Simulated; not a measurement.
# Timings for AlSiH4TeF: LDA, CCSD(T) and more

AlSiH4TeF has 8 atoms, and is taken here as neutral and with spin multiplicity 1. A run at the CCSD(T)/def2-TZVPP level (221 basis functions) needed 1.8 min, on 4 threads of an Arm Neoverse V1. Every run below took under five minutes.

Neighbour distances include: Si–Te 2.66 Å, Al–Te 2.85 Å, Al–Si 2.41 Å, Si–F 1.60 Å. Single points, computed with an electronic-structure code. Settings: core potential. Each run used 4 threads of an Arm Neoverse V1.

| Method | Basis | Energy (hartree) | Correlation energy (hartree) | HOMO–LUMO gap (eV) | Dipole (D) | Wall time | Notes |
| --- | --- | --- | --- | --- | --- | --- | --- |
| LDA | def2-TZVPP (221 functions) | −899.06090 | – | 3.80 | – | 1.1 s |  |
| revPBE-D4 | def2-TZVPP (221 functions) | −902.23716 | – | 3.86 | – | 1.9 s |  |
| B97M-V | def2-TZVPP (221 functions) | −902.14874 | – | 4.13 | – | 7.5 s |  |
| r²SCAN-D4 | def2-TZVPP (221 functions) | −902.33421 | – | 4.23 | 1.36 | 4.4 s | also forces |
| HSE06-D4 | def2-TZVPP (221 functions) | −901.98710 | – | 4.84 | – | 3.2 s |  |
| LC-ωPBE | def2-TZVPP (221 functions) | −902.12415 | – | 10.00 | – | 2.5 s |  |
| PBE0-D4 | def2-TZVPP (221 functions) | −902.00604 | – | 5.59 | – | 2.9 s |  |
| PBE-QIDH | def2-TZVPP (221 functions) | −901.64925 | – | – | – | 5.5 s | 15 frozen orbitals |
| MP2 | def2-QZVPP (399 functions) | −900.89206 | −1.12404 | – | – | 15 s | 15 frozen orbitals |
| RPA@PBE | def2-TZVPP (221 functions) | −901.06549 | −1.38204 | – | – | 4.7 s | 15 frozen orbitals |
| CCSD(T) | def2-TZVPP (221 functions) | −900.70509 | −0.95980 | – | – | 1.8 min | 15 frozen orbitals |

On like hardware and at like settings, PBE-QIDH/def2-TZVPP took about 4.8 times as long as LDA/def2-TZVPP, RPA@PBE/def2-TZVPP about 4.1 times and CCSD(T)/def2-TZVPP about 95 times. No ratio to LDA/def2-TZVPP is drawn for r²SCAN-D4/def2-TZVPP or MP2/def2-QZVPP, since the runs differ in settings.

The CCSD(T)/def2-TZVPP run was launched with `dft run in.yaml --threads 4 --pin off --events-out ev --progress --plain --max-ram 10444MiB`.

Times are wall-clock times, each measured once on a shared host, where other jobs can slow it. The times of the program are those of a development build of December 2026. Unless noted, its times include a search for a lower state from other starts. The results hold for the settings shown, and need not be converged.
